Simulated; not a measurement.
# LiGa15N16H at 3 levels of theory: results, times and hardware

The system is a supercell of composition LiGa15N16H with a charge of +1 per cell. A run at the HSE06 level (33 atoms, 1×1×1 shifted k mesh) needed 98 s, on 8 threads of an Intel Xeon Platinum 8375C (Ice Lake), building on an earlier run. Every run below took under five minutes.

Cell: 33 atoms, edges of 6.437, 6.437 and 10.487 Å, angles of 90°, 90° and 120°, 11.40 Å³ per atom. Single points with forces, run with an electronic-structure code. Settings: a 1×1×1 shifted k mesh; spin-polarised; total moment held. Hardware for each run: 8 threads of an Intel Xeon Platinum 8375C (Ice Lake).
- PBE (plane waves to 550 eV with PAW (an earlier set)): 8.2 s; gap 0.39 eV, largest force 0.017 eV/Å, net moment 2.00 μB
- r²SCAN (plane waves to 500 eV with PAW (an earlier set)): 15 s; gap 0.63 eV, largest force 0.378 eV/Å, net moment 2.00 μB
- HSE06 (plane waves to 420 eV with PAW (an earlier set); started from an earlier run; also populations, field gradients and analysis of states): 98 s; gap 1.30 eV, largest force 0.707 eV/Å, net moment 2.00 μB

No ratio to PBE is drawn for r²SCAN or HSE06, since the runs differ in settings. At one k point in this cell, the results of HSE06 may be off.

The HSE06 run was launched with `dft run input.yaml --threads 8 --pin off --max-ram 19783MiB --backend cpu --events-out ev --progress --plain --runs-dir out`.

Times are wall-clock times, each measured once on a host shared with other jobs, which makes it rough. The times of the program are those of a development build of December 2026. With spin, its times can include a search for a lower state. Gaps lie between the cell's highest filled and lowest empty level on the k mesh. The 1×1×1 mesh is coarse, and a denser one would cost more. Results belong to these settings; their convergence is not shown here.
